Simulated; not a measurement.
# How long does CCSD(T) take for C3H8AlNO?

C3H8AlNO has 14 atoms, and is taken here as neutral and with spin multiplicity 1. A run at the CCSD(T)/def2-SVP level (128 basis functions) finished in 8.4 s, on 2 threads of an Intel Xeon 6975P-C (Granite Rapids).

Neighbour distances include: Al–O 1.73 Å, Al–N 1.77 Å, Al–C 1.94 Å, C–O 1.33 Å. Single points, run with an electronic-structure code. Each one ran with 2 threads of an Intel Xeon 6975P-C (Granite Rapids).

| Method | Basis | Energy (hartree) | Correlation energy (hartree) | Wall time | Notes |
| --- | --- | --- | --- | --- | --- |
| MP2 | def2-TZVPP (309 functions) | −490.71206 | −1.02719 | 6.0 s | 10 frozen orbitals |
| CCSD(T) | def2-SVP (128 functions) | −490.21327 | −0.90654 | 8.4 s | 10 frozen orbitals |

No cost ratio is given, since the runs differ in settings.

Another geometry was used too. Neighbour distances include: Al–O 1.66 Å, Al–N 1.78 Å, Al–C 1.99 Å, C–O 1.34 Å. Single point, computed with an electronic-structure code. Settings: def2-SVP (128 functions); no search from other starts. r²SCAN-D4 took 1.2 s on 2 threads of an Intel Xeon 6975P-C (Granite Rapids). Result: energy −491.17706 hartree, HOMO–LUMO gap 5.59 eV.

The CCSD(T)/def2-SVP run was launched with `dft run input.yaml --threads 2 --pin off --max-ram 5220MiB --events-out events.jsonl --progress --plain --runs-dir runs`.

Times are wall-clock times, each measured once on a host shared with other jobs, which makes it rough. The times of the program are those of a development build of December 2026. Unless noted, its times include a search for a lower state from other starts. Results belong to these settings; their convergence is not shown here.
